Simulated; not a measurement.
# CH2FSiZn at 2 levels of theory: results, times and hardware

CH2FSiZn has 6 atoms, and is taken here with a charge of +1 and with spin multiplicity 1. A run at the r²SCAN-D4/def2-SVP level (87 basis functions) took 1.2 s, on 2 threads of an Arm Neoverse V2. Every run below took under ten seconds.

Neighbour distances: Zn–Si 2.46 Å, Si–C 1.94 Å, C–F 1.37 Å, C–H 1.10 Å. Single points, run with an electronic-structure code. Each one ran with 2 threads of an Arm Neoverse V2.
- r²SCAN-D4 (def2-SVP, 87 functions; no search from other starts): 1.2 s; energy −2207.11812 hartree
- HF (STO-3G, 39 functions): 0.50 s; energy −2179.25724 hartree

No ratio is drawn from the two times, since the runs differ in settings.

The r²SCAN-D4/def2-SVP run was launched with `dft run input.yaml --threads 2 --pin off --max-ram 4350MiB --events-out events.jsonl --progress --plain --runs-dir runs`.

Times are wall-clock times, each measured once on a host shared with other jobs, which makes it rough. The times of the program are those of a development build of December 2026. Unless noted, its times include a search for a lower state from other starts. The results hold for the settings shown, and need not be converged.
